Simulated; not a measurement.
What PBE and CCSD(T) cost for GeO2

GeO2 has 3 atoms, and is taken here with a charge of +1 and with spin multiplicity 4, which need not be its ground state. A run at the CCSD(T)/def2-TZVPP level (110 basis functions) finished in 15 s, on one NVIDIA H100 GPU and 2 threads of an AMD EPYC 7R13 (Zen 3). Every run below took under five minutes.

Neighbour distances: Ge–O 1.74 Å. Single points, computed with an electronic-structure code.

Method   Basis                       Energy (hartree)  Correlation energy (hartree)  Wall time  Hardware                                            Notes
PBE      cc-pVDZ (55 functions)      −2226.46361       –                             14 s       1 thread, Arm Neoverse V1                           unrestricted
revPBE   cc-pVDZ (55 functions)      −2226.72892       –                             15 s       1 thread, Arm Neoverse V1                           unrestricted
r²SCAN   cc-pVDZ (55 functions)      −2226.83642       –                             62 s       1 thread, Arm Neoverse V1                           unrestricted; also forces
HF       cc-pVDZ (55 functions)      −2224.63907       –                             7.0 s      1 thread, Arm Neoverse V1                           unrestricted
B3LYP    cc-pVDZ (55 functions)      −2226.95419       –                             13 s       1 thread, Arm Neoverse V1                           unrestricted
PBE0     cc-pVDZ (55 functions)      −2226.48995       –                             13 s       1 thread, Arm Neoverse V1                           unrestricted; also forces
ωB97M-V  cc-pVDZ (55 functions)      −2226.75746       –                             56 s       1 thread, Arm Neoverse V1                           unrestricted; also forces
B2PLYP   cc-pVDZ (55 functions)      −2226.37436       –                             23 s       1 thread, Arm Neoverse V1                           16 frozen orbitals; unrestricted
MP2      cc-pVDZ (55 functions)      −2242.18479       −0.34844                      17 s       1 thread, Arm Neoverse V1                           16 frozen orbitals; restricted open-shell; scalar-relativistic
RPA@PBE  cc-pVDZ (55 functions)      −2225.19696       −0.72669                      16 s       1 thread, Arm Neoverse V1                           16 frozen orbitals; unrestricted
CCSD(T)  def2-TZVPP (110 functions)  −2225.21143       −0.48788                      15 s       1 × NVIDIA H100 + 2 threads, AMD EPYC 7R13 (Zen 3)  16 frozen orbitals; restricted open-shell

No ratio to PBE/cc-pVDZ is drawn for the higher levels, because of different hardware or settings or searches for a lower state. A busy host probably lengthened the run of CCSD(T)/def2-TZVPP.

The CCSD(T)/def2-TZVPP run was launched with:
    dft run in.yaml --threads 2 --pin off --events-out ev --progress --plain --max-ram 16896MiB --backend cuda --devices 0, --max-vram 18GiB

Times are wall-clock times, each measured once on a host shared with other jobs, which makes it rough. Other jobs may have used the GPU too. The times of the program are those of a development build of December 2026. Unless noted, its times include a search for a lower state from other starts. The results hold for the settings shown, and need not be converged.
